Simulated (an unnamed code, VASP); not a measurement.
# What PBE and HSE06 cost for TiO

The system is a crystal of composition TiO. A run at the HSE06+U level (6 atoms, 6×6×10 k mesh) finished in 4.5 min in the unnamed code, on 2 threads of an Intel Xeon Platinum 8259CL (Cascade Lake).

Cell: 6 atoms, space group P-62m, edges of 4.989, 4.989 and 2.873 Å, angles of 90°, 90° and 120°, 10.32 Å³ per atom. Single points with forces and stress, run with the unnamed code. Settings: no spin polarisation.

| Method | Basis | k mesh | Gap (eV) | Pressure (GPa) | Largest force (eV/Å) | Wall time | Hardware | Notes |
| --- | --- | --- | --- | --- | --- | --- | --- | --- |
| PBE | PAW, 420 eV | 12×12×12 | none | 2.5 | 0.017 | 64 s | 1 thread, Arm Neoverse N1 |  |
| PBEsol | PAW, 850 eV | 12×12×12 | none | −5.8 | 0.029 | 2.0 min | 1 thread, Intel Xeon at 2.5 GHz (Skylake/Cascade Lake) |  |
| r²SCAN | PAW, 850 eV | 12×12×12 | none | −1.5 | 0.034 | 3.8 min | 1 thread, Intel Xeon at 2.5 GHz (Skylake/Cascade Lake) |  |
| HSE06+U | PAW, 500 eV | 6×6×10 | none | 3.6 | 0.280 | 4.5 min | 2 threads, Intel Xeon Platinum 8259CL (Cascade Lake) | U = 4 eV on Ti; also Bader charges and fields on a grid |

On like hardware and at like settings, r²SCAN took about 1.9 times as long as PBEsol. No ratio to PBEsol is drawn for HSE06+U, since the runs differ in hardware and settings.

The starting cell is the same as above. Relaxations of cell and atoms, computed with VASP 6.6.1. Settings: no spin polarisation.

| Method | Basis | k mesh | Relaxed volume (Å³/atom) | Gap (eV) | Hardware |
| --- | --- | --- | --- | --- | --- |
| PBEsol | PAW (O, Ti_sv), 600 eV | 12×12×12 | 10.08 | none | 1 MPI rank, AMD EPYC 9R45 (Zen 5) |
| r²SCAN | PAW (O, Ti_sv), 660 eV | 12×12×16 | 10.32 | none | 1 MPI rank, AMD EPYC (Zen 5) |

The HSE06+U run was launched with `dft run input.yaml --threads 2 --pin off --max-ram 4096MiB --backend cpu --events-out ev --progress --plain --runs-dir out`.

Each time is the wall time of a single run on a host shared with other jobs, which makes it rough. The times of the unnamed code are those of a development build of December 2026. Results belong to these settings; their convergence is not shown here.
